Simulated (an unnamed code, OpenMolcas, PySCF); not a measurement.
# How long does full CI take for Na2?

Na2 has 2 atoms, and is taken here as neutral and with spin multiplicity 1. A run at the full CI/cc-pVQZ level (118 basis functions) finished in 7.5 s in the unnamed code, on 1 thread of an Intel Xeon 6975P-C (Granite Rapids).

Neighbour distances: Na–Na 3.15 Å. Single points, run with the unnamed code.

| Method | Basis | Energy (hartree) | Correlation energy (hartree) | Wall time | Hardware | Notes |
| --- | --- | --- | --- | --- | --- | --- |
| PBE | cc-pVQZ (118 functions) | −324.36473 | – | 11 s | 1 thread, Arm Neoverse V1 | unrestricted |
| B97M-V | cc-pVQZ (118 functions) | −324.51500 | – | 23 s | 1 thread, Arm Neoverse V1 | unrestricted |
| r²SCAN | cc-pVQZ (118 functions) | −324.52540 | – | 47 s | 1 thread, Arm Neoverse V1 | unrestricted |
| HF | cc-pVQZ (118 functions) | −323.71910 | – | 4.3 s | 1 thread, Arm Neoverse V1 | unrestricted |
| B3LYP | cc-pVQZ (118 functions) | −324.62484 | – | 11 s | 1 thread, Arm Neoverse V1 | unrestricted |
| PBE0 | cc-pVQZ (118 functions) | −324.38993 | – | 8.0 s | 1 thread, Arm Neoverse V1 | unrestricted |
| ωB97M-V | cc-pVQZ (118 functions) | −324.55713 | – | 23 s | 1 thread, Arm Neoverse V1 | unrestricted |
| B2PLYP | cc-pVQZ (118 functions) | −324.35436 | – | 21 s | 1 thread, Arm Neoverse V1 | 10 frozen orbitals; unrestricted |
| MP2 | STO-3G (18 functions) | −319.43984 | −0.08336 | 0.18 s | 1 thread, Arm Neoverse V1 | no frozen orbitals; unrestricted; also forces |
| RPA@PBE | cc-pVQZ (118 functions) | −323.76383 | −0.06074 | 10 s | 1 thread, Arm Neoverse V1 | 10 frozen orbitals; unrestricted |
| FIC-NEVPT4(SD)(2,7) | def2-SVPD (36 functions) | −323.61056 | – | 3.9 s | 1 thread, Intel Xeon 6975P-C (Granite Rapids) | frozen core |
| CCSD(T) | cc-pVQZ (118 functions) | −323.74391 | −0.02730 | 2.3 s | 1 thread, Arm Neoverse V1 | 10 frozen orbitals |
| CCSDT(Q) | cc-pVTZ (68 functions) | −323.74237 | −0.02718 | 1.5 s | 1 thread, Intel Xeon 6975P-C (Granite Rapids) | 10 frozen orbitals |
| CCSDTQ | def2-mTZVP (28 functions) | −323.72457 | −0.02234 | 0.87 s | 1 thread, Arm Neoverse V1 | 10 frozen orbitals; also forces |
| full CI | cc-pVQZ (118 functions) | −323.74391 | – | 7.5 s | 1 thread, Intel Xeon 6975P-C (Granite Rapids) | 10 frozen orbitals |

No ratio to PBE/cc-pVQZ is drawn for the higher levels, because of different hardware or settings or searches for a lower state. ⟨S²⟩ of the unrestricted determinant reaches 0.86, against 0.00 for a pure spin state.

Neighbour distances at the start: Na–Na 3.10 Å. Geometry optimisations, computed with the unnamed code.

| Method | Basis | Energy (hartree) | Correlation energy (hartree) | Wall time | Hardware | Notes |
| --- | --- | --- | --- | --- | --- | --- |
| B2PLYP | def2-TZVPP | −324.44031 | – | 26 s | 1 thread, Intel Xeon at 2.5 GHz (Skylake/Cascade Lake) | 2 frozen orbitals |
| MP2 | def2-TZVPP | −324.05028 | −0.34737 | 12 s | 1 thread, Intel Xeon at 2.5 GHz (Skylake/Cascade Lake) | 2 frozen orbitals |
| CCSD(T) | cc-pV(T+d)Z | −323.83014 | −0.11521 | 1.8 min | 2 threads, Intel Xeon at 2.5 GHz (Skylake/Cascade Lake) | 2 frozen orbitals |

No ratio to B2PLYP/def2-TZVPP is drawn for MP2/def2-TZVPP or CCSD(T)/cc-pV(T+d)Z, since the runs differ in hardware or settings. A busy host probably lengthened the run of MP2/def2-TZVPP.

Another geometry was used too. Neighbour distances: Na–Na 2.74 Å. Single points, computed with PySCF 2.14.0. Settings: def2-TZVPPD (70 functions). Hardware for each run: 1 thread of an AMD EPYC 9R45 (Zen 5).

| Method | Energy (hartree) | Correlation energy (hartree) | HOMO–LUMO gap (eV) | Notes |
| --- | --- | --- | --- | --- |
| PBE | −324.34637 | – | 1.54 |  |
| r²SCAN | −324.50692 | – | 1.72 |  |
| PBE0 | −324.37298 | – | 2.50 |  |
| B2PLYP | −324.43779 | – | – | 2 frozen orbitals |
| CCSD(T) | −324.06980 | −0.37190 | – | 2 frozen orbitals |

No ratio to PBE is drawn for the higher levels, because of a very short run.

The geometry is the same as just above. Single points, computed with OpenMolcas 26.06. Each one ran with 1 thread of an Arm Neoverse V2.

| Method | Basis | Energy (hartree) | Correlation energy (hartree) | HOMO–LUMO gap (eV) | Notes |
| --- | --- | --- | --- | --- | --- |
| BLYP | 6-311+G** (60 functions) | −324.57548 | – | 1.47 | also forces |
| r²SCAN | pcseg-2 (38 functions) | −324.51687 | – | 1.72 | also forces |
| B3LYP | 6-31G* (38 functions) | −324.58478 | – | 2.26 | Cartesian functions; also forces |
| MP2 | 6-31G* (38 functions) | −323.69963 | −0.02297 | – | 2 frozen orbitals; Cartesian functions; also forces |
| CISD | ANO-S-VTZP (54 functions) | −323.85622 | −0.15588 | – | 2 frozen orbitals |
| CCSD | cc-pV(T+d)Z (78 functions) | −323.82514 | −0.11492 | – | 2 frozen orbitals; Cholesky decomposition |

No ratio to BLYP/6-311+G** is drawn for the higher levels, since the runs differ in settings.

The full CI/cc-pVQZ run was launched with `dft run in.yaml --threads 1 --pin off --events-out ev --progress --plain --max-ram 2502MiB`.

Each time is the wall time of a single run on a host shared with other jobs, which makes it rough. The unnamed code was a development build of December 2026, and later builds may differ in speed. Unless noted, its times include a search for a lower state from other starts. Results belong to these settings; their convergence is not shown here.
